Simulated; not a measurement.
# C3H3NO2S at 3 levels of theory: results, times and hardware

C3H3NO2S (SMILES O=[SH]c1ncco1) has 10 atoms, and is taken here as neutral and with spin multiplicity 1. A run at the CCSD(T)/def2-SVP level (117 basis functions) finished in 18 s, on 2 threads of an Intel Xeon at 2.7 GHz.

Neighbour distances include: S–O 1.49 Å, C–S 1.80 Å, C–O 1.34 to 1.35 Å, C–N 1.29 to 1.38 Å. Single points, run with an electronic-structure code. Each run used 2 threads of an Intel Xeon at 2.7 GHz.

| Method | Basis | Energy (hartree) | Correlation energy (hartree) | Wall time | Notes |
| --- | --- | --- | --- | --- | --- |
| MP2 | def2-TZVPP (270 functions) | −718.41347 | −1.31447 | 9.9 s | 11 frozen orbitals |
| CCSD(T) | def2-SVP (117 functions) | −717.67242 | −1.12112 | 18 s | 11 frozen orbitals |

No ratio is drawn from the two times, since the runs differ in settings.

Another geometry was used too. Neighbour distances include: S–O 1.46 Å, C–S 1.82 Å, C–O 1.34 to 1.35 Å, C–N 1.30 to 1.36 Å. Single point, run with an electronic-structure code. Settings: def2-SVP (117 functions); no search from other starts. r²SCAN-D4 took 1.9 s on 2 threads of an Intel Xeon at 2.7 GHz. Result: energy −718.85145 hartree.

The CCSD(T)/def2-SVP run was launched with `dft run input.yaml --threads 2 --pin off --max-ram 4350MiB --events-out events.jsonl --progress --plain --runs-dir runs`.

Each time is the wall time of a single run on a host shared with other jobs, which makes it rough. The times of the program are those of a development build of December 2026. Unless noted, its times include a search for a lower state from other starts. Results belong to these settings; their convergence is not shown here.
